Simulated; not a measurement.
# Timings for Si37H51: PBE, B3LYP and more

Si37H51 has 88 atoms, and is taken here with a charge of −1 and with spin multiplicity 1. A run at the B3LYP-D4/def2-SVP level (921 basis functions) needed 7.5 s, on one NVIDIA H100 GPU and 11 threads of an AMD EPYC 7R13 (Zen 3), building on an earlier run. Every run below took under ten seconds.

Neighbour distances: Si–Si 2.33 to 2.37 Å, Si–H 1.51 Å. Single points, computed with an electronic-structure code. Settings: def2-SVP (921 functions); no search from other starts; density fitting. Each one ran with one NVIDIA H100 GPU and 11 threads of an AMD EPYC 7R13 (Zen 3).
- PBE-D4 (started from an earlier run): 4.5 s; energy −10733.69850 hartree, HOMO–LUMO gap 0.73 eV
- B3LYP-D4 (started from an earlier run): 7.5 s; energy −10740.00835 hartree, HOMO–LUMO gap 1.66 eV
- PBE0-D4: 7.0 s; energy −10734.79949 hartree, HOMO–LUMO gap 1.87 eV

No ratio to PBE-D4 is drawn for B3LYP-D4 or PBE0-D4, because of different settings or a start from an earlier run.

The B3LYP-D4 run was launched with `dft run in.yaml --threads 11 --pin off --events-out ev --progress --plain --max-ram 110592MiB --backend cuda --devices 0, --max-vram 75GiB`.

Each time is the wall time of a single run on a shared host, where other jobs can slow it. The program was a development build of December 2026, and later builds may differ in speed. Results belong to these settings; their convergence is not shown here.
